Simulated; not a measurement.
# What PBE and RPA@PBE cost for C6H18InN

C6H18InN has 26 atoms, and is taken here as neutral and with spin multiplicity 1. A run at the RPA@PBE/def2-TZVP level (375 basis functions) took 28 s, on 4 threads of an Arm Neoverse V1, building on an earlier run.

Neighbour distances include: In–N 2.43 Å, In–C 2.20 to 2.21 Å, C–C 1.52 Å, N–H 1.02 Å. Single points, computed with an electronic-structure code. Settings: def2-TZVPP; core potential. Each run used one NVIDIA H100 GPU and 4 threads of an AMD EPYC 7R13 (Zen 3).

| Method | Energy (hartree) | Dipole (D) | Wall time | Notes |
| --- | --- | --- | --- | --- |
| PBE-D4 | −484.07079 | 3.44 | 2.2 s | also forces |
| r²SCAN-D4 | −484.36077 | 3.49 | 2.6 s | also forces |
| B3LYP-D4 | −484.58972 | 3.46 | 2.7 s | also forces |
| PBE0-D4 | −484.12137 | 3.47 | 2.6 s | also forces |
| ωB97M-V | −484.23874 | 3.48 | 4.1 s | also forces |
| B2PLYP | −483.97207 | – | 3.2 s |  |
| MP2 | −483.05348 | – | 2.0 s |  |
| CCSD(T) | −483.19448 | – | 65 s |  |

No ratio to PBE-D4 is drawn for the higher levels, because of different settings or a GPU on a shared host.

Another geometry was used too. Neighbour distances include: In–N 2.44 Å, In–C 2.21 Å, C–C 1.53 Å, N–H 1.02 Å. Single points, run with an electronic-structure code. Settings: def2-TZVP (375 functions); no search from other starts; core potential; started from an earlier run. Each run used 4 threads of an Arm Neoverse V1.

| Method | Energy (hartree) | Correlation energy (hartree) | HOMO–LUMO gap (eV) | Wall time | Notes |
| --- | --- | --- | --- | --- | --- |
| PBE-D4 | −484.06313 | – | 3.83 | 6.5 s |  |
| RPA@PBE | −483.88604 | −2.54179 | – | 28 s | 11 frozen orbitals |

No ratio is drawn from the two times, because of a start from an earlier run.

The RPA@PBE/def2-TZVP run was launched with `dft run in.yaml --threads 4 --pin off --events-out ev --progress --plain --max-ram 6963MiB`.

Each time is the wall time of a single run on a host shared with other jobs, which makes it rough. Other jobs may have used the GPU too. The times of the program are those of a development build of December 2026. Unless noted, its times include a search for a lower state from other starts. Results belong to these settings; their convergence is not shown here.
